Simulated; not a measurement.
# The cost of calculations on COS

COS (SMILES [C-]1=[S]O1) has 3 atoms, and is taken here with a charge of −1 and with spin multiplicity 2. A run at the CCSD(T)/def2-SVPD level (70 basis functions) needed 3.9 s, on 1 thread of an Intel Xeon 6975P-C (Granite Rapids).

Neighbour distances: S–O 1.78 Å, C–S 1.93 Å, C–O 1.36 Å. Single points, run with an electronic-structure code. Settings: unrestricted. Each one ran with 1 thread of an Intel Xeon 6975P-C (Granite Rapids).

| Method | Basis | Energy (hartree) | Correlation energy (hartree) | Wall time | Notes |
| --- | --- | --- | --- | --- | --- |
| MP2 | def2-TZVPPD (128 functions) | −510.73004 | −0.54838 | 6.0 s | 7 frozen orbitals |
| CCSD(T) | def2-SVPD (70 functions) | −510.39953 | −0.48841 | 3.9 s | 7 frozen orbitals |

No cost ratio is given, since the runs differ in settings.

Another geometry was used too. Neighbour distances: S–O 1.70 Å, C–S 1.80 Å, C–O 1.44 Å. Single point, run with an electronic-structure code. Settings: def2-SVPD (70 functions); unrestricted; no search from other starts. r²SCAN-D4 took 1.1 s on 1 thread of an Intel Xeon 6975P-C (Granite Rapids). Result: energy −511.10908 hartree.

The highest filled level lies above zero in at least one run, where the extra charge is then held only by the finite basis.

The CCSD(T)/def2-SVPD run was launched with `dft run input.yaml --threads 1 --pin off --max-ram 2610MiB --events-out events.jsonl --progress --plain --runs-dir runs`.

Each time is the wall time of a single run on a shared host, where other jobs can slow it. The times of the program are those of a development build of December 2026. Unless noted, its times include a search for a lower state from other starts. The results hold for the settings shown, and need not be converged.
